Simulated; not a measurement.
# How long does r²SCAN take for ZnSiNH4Br?

ZnSiNH4Br has 8 atoms, and is taken here as neutral and with spin multiplicity 1. A run at the r²SCAN-D4/def2-SVP level (115 basis functions) finished in 7.2 s, on 2 threads of an AMD EPYC (Zen 3).

Neighbour distances include: Si–Br 1.68 Å, Zn–Si 1.92 Å, Zn–N 1.85 Å, Si–H 1.05 Å. Single points, run with an electronic-structure code. Hardware for each run: 2 threads of an AMD EPYC (Zen 3).

| Method | Basis | Energy (hartree) | Wall time | Notes |
| --- | --- | --- | --- | --- |
| r²SCAN-D4 | def2-SVP (115 functions) | −4698.97810 | 7.2 s | no search from other starts |
| HF | STO-3G (54 functions) | −4643.13304 | 15 s |  |

No ratio is drawn from the two times, since the runs differ in settings.

The r²SCAN-D4/def2-SVP run was launched with `dft run input.yaml --threads 2 --pin off --max-ram 4350MiB --events-out events.jsonl --progress --plain --runs-dir runs`.

Times are wall-clock times, each measured once on a host shared with other jobs, which makes it rough. The program was a development build of December 2026, and later builds may differ in speed. Unless noted, its times include a search for a lower state from other starts. Results belong to these settings; their convergence is not shown here.
